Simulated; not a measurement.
# What r²SCAN and CCSD(T) cost for Si2H2SO

Si2H2SO has 6 atoms, and is taken here as neutral and with spin multiplicity 1. A run at the CCSD(T)/def2-TZVP level (154 basis functions) finished in 20 s, on 2 threads of an Intel Xeon Platinum 8488C (Sapphire Rapids).

Neighbour distances: Si–S 2.18 to 2.26 Å, Si–Si 2.67 Å, Si–O 1.71 to 1.73 Å, Si–H 1.50 Å. Single points, computed with an electronic-structure code. Hardware for each run: 2 threads of an Intel Xeon Platinum 8488C (Sapphire Rapids).
- PBE0 (def2-TZVPD, 190 functions; also forces): 6.9 s; energy −1053.31264 hartree, HOMO–LUMO gap 5.09 eV, dipole 0.58 D
- CCSD(T) (def2-TZVP, 154 functions; 16 frozen orbitals): 20 s; energy −1052.27221 hartree, correlation energy −0.67436 hartree

No ratio is drawn from the two times, since the runs differ in settings.

Another geometry was used too. Neighbour distances: Si–S 2.16 to 2.23 Å, Si–Si 2.68 Å, Si–O 1.65 to 1.66 Å, Si–H 1.45 Å. Single point, run with an electronic-structure code. Settings: def2-SVP (78 functions); no search from other starts. r²SCAN-D4 took 1.2 s on 2 threads of an Intel Xeon Platinum 8488C (Sapphire Rapids). Result: energy −1053.21206 hartree.

The CCSD(T)/def2-TZVP run was launched with `dft run input.yaml --threads 2 --pin off --max-ram 4350MiB --events-out events.jsonl --progress --plain --runs-dir runs`.

Each time is the wall time of a single run on a shared host, where other jobs can slow it. The program was a development build of December 2026, and later builds may differ in speed. Unless noted, its times include a search for a lower state from other starts. The results hold for the settings shown, and need not be converged.
